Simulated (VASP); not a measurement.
# The cost of calculations on ZrHBr

The system is a crystal of composition ZrHBr. A run at the r²SCAN level (6 atoms, 12×12×4 k mesh) finished in 11 min in VASP, with 1 MPI rank on an Intel Xeon.

Cell: 6 atoms, space group P-3m1, edges of 3.386, 3.386 and 10.208 Å, angles of 90°, 90° and 120°, 16.90 Å³ per atom. Single points with forces and stress, run with VASP 6.6.1. Settings: plane waves to 500 eV with PAW (Br, H, Zr_sv); no spin polarisation. Each run used 1 MPI rank on an Intel Xeon Platinum 8375C (Ice Lake).
- LDA (9×9×3 mesh): 80 s; no gap, pressure −2.0 GPa, largest force 0.153 eV/Å
- PBEsol (7×7×2 mesh; also fields on a grid): 55 s; no gap, pressure 0.1 GPa, largest force 0.019 eV/Å

No ratio is drawn from the two times, since the runs differ in settings.

Another cell: 6 atoms, space group P-3m1, edges of 3.452, 3.452 and 10.233 Å, angles of 90°, 90° and 120°, 17.60 Å³ per atom. Single point with forces and stress, run with VASP 6.6.1. Settings: plane waves to 520 eV with PAW (Br, H, Zr_sv); a 12×12×4 k mesh; no spin polarisation. r²SCAN took 11 min with 1 MPI rank on an Intel Xeon. Result: no gap, pressure −1.4 GPa, largest force 0.168 eV/Å.

The time of r²SCAN includes a first step with PBE, which took 2.2 min.

Each step of the r²SCAN run was launched with `mpirun -np 1 vasp_std > vasp.out`.

Each time is the wall time of a single run on a shared host, where other jobs can slow it. Results belong to these settings; their convergence is not shown here.
